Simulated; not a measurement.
# What PBE and HSE06 cost for ZnAl15HO24

The system is a supercell of composition ZnAl15HO24. A run at the HSE06 level (41 atoms, 1×1×1 shifted k mesh) needed 21 s, on 8 threads of an Arm Neoverse V2, building on an earlier run.

Cell: 41 atoms, edges of 5.181, 10.361 and 10.361 Å, angles of 55.3°, 8.54 Å³ per atom. Single points with forces, computed with an electronic-structure code. Settings: a 1×1×1 shifted k mesh; no spin polarisation. Each one ran with 8 threads of an Arm Neoverse V2.

| Method | Basis | Gap (eV) | Largest force (eV/Å) | Wall time | Notes |
| --- | --- | --- | --- | --- | --- |
| PBE | PAW (an earlier set), 550 eV | 6.02 | 0.025 | 2.9 s |  |
| r²SCAN | PAW (an earlier set), 500 eV | 6.83 | 0.476 | 4.5 s |  |
| HSE06 | PAW (an earlier set), 420 eV | 8.06 | 0.595 | 21 s | started from an earlier run; also populations and analysis of states |

No ratio to PBE is drawn for r²SCAN or HSE06, since the runs differ in settings.

The HSE06 run was launched with `dft run input.yaml --threads 8 --pin off --max-ram 19783MiB --backend cpu --events-out ev --progress --plain --runs-dir out`.

Each time is the wall time of a single run on a host shared with other jobs, which makes it rough. The times of the program are those of a development build of December 2026. Gaps lie between the cell's highest filled and lowest empty level on the k mesh. The 1×1×1 mesh is coarse, and a denser one would cost more. Results belong to these settings; their convergence is not shown here.
